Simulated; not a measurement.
# What LDA and CCSD(T) cost for C2H5BBrInO

C2H5BBrInO (SMILES B[O][In]([Br])[CH]=C) has 11 atoms, and is taken here as neutral and with spin multiplicity 1. A run at the CCSD(T)/def2-SVP level (139 basis functions) took 19 s, on 4 threads of an Intel Xeon at 2.8 GHz.

Neighbour distances include: In–Br 2.45 Å, In–O 2.01 Å, In–C 2.11 Å, B–O 1.34 Å. Single points, computed with an electronic-structure code. Settings: core potential. Each one ran with 4 threads of an Intel Xeon at 2.8 GHz.

| Method | Basis | Energy (hartree) | Correlation energy (hartree) | HOMO–LUMO gap (eV) | Dipole (D) | Wall time | Notes |
| --- | --- | --- | --- | --- | --- | --- | --- |
| LDA | def2-TZVPP (292 functions) | −2938.28291 | – | 3.22 | – | 1.9 s |  |
| revPBE-D4 | def2-TZVPP (292 functions) | −2943.52266 | – | 3.49 | – | 2.7 s |  |
| B97M-V | def2-TZVPP (292 functions) | −2943.25907 | – | 3.89 | – | 12 s |  |
| r²SCAN-D4 | def2-TZVPP (292 functions) | −2943.68453 | – | 3.87 | 3.75 | 6.0 s | also forces |
| HF | def2-TZVP (252 functions) | −2939.97847 | – | – | – | 16 s | unrestricted |
| HSE06-D4 | def2-TZVPP (292 functions) | −2943.21432 | – | 4.84 | – | 4.8 s |  |
| PBE0-D4 | def2-TZVPP (292 functions) | −2943.22138 | – | 5.61 | – | 4.3 s |  |
| r²SCAN0-D4 | def2-TZVPP (292 functions) | −2943.62829 | – | 5.90 | – | 6.5 s |  |
| B2PLYP | def2-TZVPP (292 functions) | −2942.98990 | – | – | – | 9.0 s | 17 frozen orbitals |
| MP2 | def2-TZVPP (292 functions) | −2941.19078 | −1.21085 | – | – | 6.5 s | 17 frozen orbitals |
| RPA@PBE | def2-TZVPP (292 functions) | −2941.76973 | −1.87253 | – | – | 9.5 s | 17 frozen orbitals |
| CCSD(T) | def2-SVP (139 functions) | −2940.36230 | −0.91604 | – | – | 19 s | 17 frozen orbitals |

With matching settings and hardware, B2PLYP/def2-TZVPP took about 4.8 times as long as LDA/def2-TZVPP, MP2/def2-TZVPP about 3.5 times and RPA@PBE/def2-TZVPP about 5.1 times. No ratio to LDA/def2-TZVPP is drawn for r²SCAN-D4/def2-TZVPP or CCSD(T)/def2-SVP, since the runs differ in settings.

The CCSD(T)/def2-SVP run was launched with `dft run in.yaml --threads 4 --pin off --events-out ev --progress --plain --max-ram 10444MiB`.

Times are wall-clock times, each measured once on a host shared with other jobs, which makes it rough. The program was a development build of December 2026, and later builds may differ in speed. Unless noted, its times include a search for a lower state from other starts. The results hold for the settings shown, and need not be converged.
